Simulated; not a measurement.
CH6N2Si at 12 levels of theory: results, times and hardware

CH6N2Si (SMILES N=C[SiH2]N) has 10 atoms, and is taken here as neutral and with spin multiplicity 1. A run at the CCSD(T)/def2-TZVPP level (219 basis functions) finished in 98 s, on 2 threads of an Arm Neoverse V2. Every run below took under five minutes.

Neighbour distances include: Si–N 1.71 Å, Si–C 1.89 Å, C–N 1.27 Å, Si–H 1.49 Å. Single points, run with an electronic-structure code. Each run used 2 threads of an Arm Neoverse V2.

Method      Basis                        Energy (hartree)  Correlation energy (hartree)  HOMO–LUMO gap (eV)  Dipole (D)  Wall time  Notes
LDA         def2-TZVPP (219 functions)   −438.33102        –                             3.66                –           1.4 s
revPBE-D4   def2-TZVPP (219 functions)   −440.69721        –                             3.88                –           2.3 s
B97M-V      def2-TZVPP (219 functions)   −440.68967        –                             4.54                –           11 s
r²SCAN-D4   def2-TZVPP (219 functions)   −440.66965        –                             4.30                1.02        6.0 s      also forces
HF          def2-mTZVPP (124 functions)  −439.25330        –                             –                   1.24        1.3 s      also forces
HSE06-D4    def2-TZVPP (219 functions)   −440.47126        –                             5.55                –           3.9 s
PBE0-D4     def2-TZVPP (219 functions)   −440.48638        –                             6.34                –           3.4 s
r²SCAN0-D4  def2-TZVPP (219 functions)   −440.64580        –                             6.64                –           6.0 s
PBE-QIDH    def2-TZVPP (219 functions)   −440.37403        –                             –                   –           6.5 s      8 frozen orbitals
MP2         def2-QZVPP (421 functions)   −440.03640        −0.74968                      –                   –           25 s       8 frozen orbitals
RPA@PBE     def2-TZVPP (219 functions)   −440.38911        −1.16596                      –                   –           7.0 s      8 frozen orbitals
CCSD(T)     def2-TZVPP (219 functions)   −440.03835        −0.76815                      –                   –           98 s       8 frozen orbitals

On like hardware and at like settings, PBE-QIDH/def2-TZVPP took about 4.8 times as long as LDA/def2-TZVPP, RPA@PBE/def2-TZVPP about 5.2 times and CCSD(T)/def2-TZVPP about 72 times. No ratio to LDA/def2-TZVPP is drawn for r²SCAN-D4/def2-TZVPP or MP2/def2-QZVPP, since the runs differ in settings.

The CCSD(T)/def2-TZVPP run was launched with:
    dft run in.yaml --threads 2 --pin off --events-out ev --progress --plain --max-ram 4352MiB

Times are wall-clock times, each measured once on a host shared with other jobs, which makes it rough. The program was a development build of December 2026, and later builds may differ in speed. Unless noted, its times include a search for a lower state from other starts. Results belong to these settings; their convergence is not shown here.
